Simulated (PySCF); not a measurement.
# CH4F4OSi at 9 levels of theory: results, times and hardware

CH4F4OSi has 11 atoms, and is taken here as neutral and with spin multiplicity 1. A run at the CCSD(T)/def2-SVP level (122 basis functions) needed 1.7 min in PySCF, on 2 threads of an AMD EPYC 9R14 (Zen 4).

Neighbour distances: Si–F 1.56 to 1.57 Å, C–O 1.42 Å, O–H 0.96 Å, C–H 1.09 Å. No bond of normal length joins SiF4 and CH4O, which come within 2.61 Å. Single points, computed with PySCF 2.14.0. Settings: density fitting. Each one ran with 2 threads of an AMD EPYC 9R14 (Zen 4).

| Method | Basis | Energy (hartree) | Correlation energy (hartree) | HOMO–LUMO gap (eV) | Dipole (D) | Wall time | Notes |
| --- | --- | --- | --- | --- | --- | --- | --- |
| PBE-D4 | def2-TZVPP (284 functions) | −804.45451 | – | 6.57 | 3.00 | 17 s |  |
| SVWN5 | def2-TZVPP (284 functions) | −800.53418 | – | 6.47 | 3.11 | 13 s |  |
| r²SCAN-D4 | def2-TZVPP (284 functions) | −804.87505 | – | 7.62 | 3.05 | 28 s |  |
| B3LYP-D4 | def2-TZVPP (284 functions) | −805.15318 | – | 8.62 | 3.08 | 12 s |  |
| PBE0-D4 | def2-TZVPP (284 functions) | −804.48970 | – | 9.24 | 3.07 | 12 s |  |
| ωB97M-V | def2-TZVPP (284 functions) | −804.96597 | – | 13.25 | 3.08 | 73 s |  |
| B2PLYP | def2-TZVPP (284 functions) | −804.71332 | – | – | – | 12 s | 11 frozen orbitals |
| MP2 | def2-TZVPP (284 functions) | −803.81174 | −1.53394 | – | – | 3.9 s | 11 frozen orbitals |
| CCSD(T) | def2-SVP (122 functions) | −802.71134 | −1.21766 | – | – | 1.7 min | 11 frozen orbitals |

At the same numerical settings on the same kind of machine, ωB97M-V/def2-TZVPP took about 4.4 times as long as PBE-D4/def2-TZVPP, B2PLYP/def2-TZVPP about 0.73 times and MP2/def2-TZVPP about 0.24 times. A ratio under one can come from fewer iterations or a quieter host. No ratio to PBE-D4/def2-TZVPP is drawn for CCSD(T)/def2-SVP, since the runs differ in settings.

The CCSD(T)/def2-SVP run was launched with `python input.py`.

Times are wall-clock times, each measured once on a shared host, where other jobs can slow it. Results belong to these settings; their convergence is not shown here.
